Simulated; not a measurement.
# C2H7NO2Si at 8 levels of theory: results, times and hardware

C2H7NO2Si (SMILES CC(=N)O[SiH2]O) has 13 atoms, and is taken here as neutral and with spin multiplicity 1. A run at the CCSD(T)/def2-TZVPP level (295 basis functions) took 4.3 s, on one NVIDIA H100 GPU and 2 threads of an AMD EPYC 7R13 (Zen 3). Every run below took under ten seconds.

Neighbour distances include: Si–O 1.63 to 1.69 Å, C–O 1.34 Å, C–N 1.27 Å, C–C 1.49 Å. Single points, computed with an electronic-structure code. Hardware for each run: one NVIDIA H100 GPU and 2 threads of an AMD EPYC 7R13 (Zen 3).

| Method | Basis | Energy (hartree) | Correlation energy (hartree) | HOMO–LUMO gap (eV) | Dipole (D) | Wall time | Notes |
| --- | --- | --- | --- | --- | --- | --- | --- |
| PBE-D4 | def2-TZVPP (295 functions) | −574.87045 | – | 5.78 | 3.09 | 2.4 s | also forces |
| r²SCAN-D4 | def2-TZVPP (295 functions) | −575.17150 | – | 6.38 | 3.17 | 2.7 s | also forces |
| B3LYP-D4 | def2-TZVPP (295 functions) | −575.38760 | – | 7.87 | 3.19 | 2.6 s | also forces |
| PBE0-D4 | def2-TZVPP (295 functions) | −574.90937 | – | 8.38 | – | 2.4 s |  |
| ωB97X-V | def2-TZVPP (295 functions) | −575.20888 | – | 13.06 | – | 3.0 s |  |
| B2PLYP | def2-TZVPP (295 functions) | −575.01635 | – | – | – | 3.5 s | 10 frozen orbitals |
| MP2 | def2-QZVPP (565 functions) | −574.39314 | −1.21312 | – | – | 4.3 s | 10 frozen orbitals |
| CCSD(T) | def2-TZVPP (295 functions) | −574.36847 | −1.21141 | – | – | 4.3 s | 10 frozen orbitals |

No ratio to PBE-D4/def2-TZVPP is drawn for the higher levels, because of different settings or a GPU on a shared host.

The CCSD(T)/def2-TZVPP run was launched with `dft run in.yaml --threads 2 --pin off --events-out ev --progress --plain --max-ram 22528MiB --backend cuda --devices 0, --max-vram 18GiB`.

Each time is the wall time of a single run on a host shared with other jobs, which makes it rough. Other jobs may have used the GPU too. The program was a development build of December 2026, and later builds may differ in speed. Unless noted, its times include a search for a lower state from other starts. The results hold for the settings shown, and need not be converged.
